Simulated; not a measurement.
# How long does r²SCAN take for C5H7N?

C5H7N (SMILES C=CC1CC=N1) has 13 atoms, and is taken here as neutral and with spin multiplicity 1. A run at the r²SCAN-D4/def2-SVP level (119 basis functions) finished in 1.2 s, on 4 threads of an Arm Neoverse V2.

Neighbour distances: C–N 1.28 to 1.48 Å, C–C 1.32 to 1.56 Å, C–H 1.08 to 1.09 Å. Single points, run with an electronic-structure code. Each one ran with 4 threads of an Arm Neoverse V2.

| Method | Basis | Energy (hartree) | Wall time | Notes |
| --- | --- | --- | --- | --- |
| r²SCAN-D4 | def2-SVP (119 functions) | −249.06836 | 1.2 s | no search from other starts |
| HF | STO-3G (37 functions) | −244.73182 | 0.12 s |  |

No ratio is drawn from the two times, since the runs differ in settings.

The r²SCAN-D4/def2-SVP run was launched with `dft run input.yaml --threads 4 --pin off --max-ram 8700MiB --events-out events.jsonl --progress --plain --runs-dir runs`.

Times are wall-clock times, each measured once on a shared host, where other jobs can slow it. The program was a development build of December 2026, and later builds may differ in speed. Unless noted, its times include a search for a lower state from other starts. The results hold for the settings shown, and need not be converged.
